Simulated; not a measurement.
Timings for Si2HClF2: r²SCAN, MP2 and more

Si2HClF2 (SMILES F[SiH](F)[Si]Cl) has 6 atoms, and is taken here as neutral and with spin multiplicity 1. A run at the MP2/def2-TZVPP level (202 basis functions) finished in 22 s, on 1 thread of an AMD EPYC (Zen 3).

Neighbour distances: Si–Cl 2.10 Å, Si–Si 2.42 Å, Si–F 1.62 to 1.63 Å, Si–H 1.49 Å. Single points, computed with an electronic-structure code. Hardware for each run: 1 thread of an AMD EPYC (Zen 3).

Method   Basis                       Energy (hartree)  Correlation energy (hartree)  HOMO–LUMO gap (eV)  Dipole (D)  Wall time  Notes
PBE0     def2-TZVPD (221 functions)  −1239.13903       –                             3.27                1.54        36 s       also forces
MP2      def2-TZVPP (202 functions)  −1237.97504       −0.89446                      –                   –           22 s       17 frozen orbitals
CCSD(T)  def2-SVP (87 functions)     −1237.16606       −0.71952                      –                   –           20 s       17 frozen orbitals

No ratio to PBE0/def2-TZVPD is drawn for MP2/def2-TZVPP or CCSD(T)/def2-SVP, since the runs differ in settings.

Another geometry was used too. Neighbour distances: Si–Cl 2.06 Å, Si–Si 2.29 Å, Si–F 1.62 Å, Si–H 1.46 Å. Single point, computed with an electronic-structure code. Settings: def2-SVP (87 functions); no search from other starts. r²SCAN-D4 took 6.3 s on 1 thread of an AMD EPYC (Zen 3). Result: energy −1238.91621 hartree, HOMO–LUMO gap 1.69 eV.

The MP2/def2-TZVPP run was launched with:
    dft run input.yaml --threads 1 --pin off --max-ram 2610MiB --events-out events.jsonl --progress --plain --runs-dir runs

Each time is the wall time of a single run on a shared host, where other jobs can slow it. The times of the program are those of a development build of December 2026. Unless noted, its times include a search for a lower state from other starts. Results belong to these settings; their convergence is not shown here.
